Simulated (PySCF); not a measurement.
# What B97-D and mPW1PW91 cost for C9H22S2Si

C9H22S2Si (SMILES CCCCS[SiH](C)SCCCC) has 34 atoms, and is taken here as neutral and with spin multiplicity 1. An NMR calculation at the mPW1PW91/6-31G* level (224 basis functions) took 59 s in PySCF, on 1 thread of an Arm Neoverse V2. Every run below took under five minutes.

Neighbour distances include: Si–S 2.15 to 2.16 Å, C–S 1.83 Å, Si–C 1.89 Å, C–C 1.52 to 1.53 Å. NMR calculations, run with PySCF 2.14.0 (with in-house routines). Settings: 6-31G* (224 functions); density fitting. Each run used 1 thread of an Arm Neoverse V2.

| Method | Mean C shielding (ppm) | Mean H shielding (ppm) | HOMO–LUMO gap (eV) | Wall time |
| --- | --- | --- | --- | --- |
| B97-D | 165.4 | 30.77 | 5.00 | 83 s |
| mPW1PW91 | 171.3 | 30.75 | 7.00 | 59 s |

On like hardware and at like settings, mPW1PW91 took about 0.71 times as long as B97-D. A ratio under one can come from fewer iterations or a quieter host.

Times are wall-clock times, each measured once on a host shared with other jobs, which makes it rough. The results hold for the settings shown, and need not be converged.
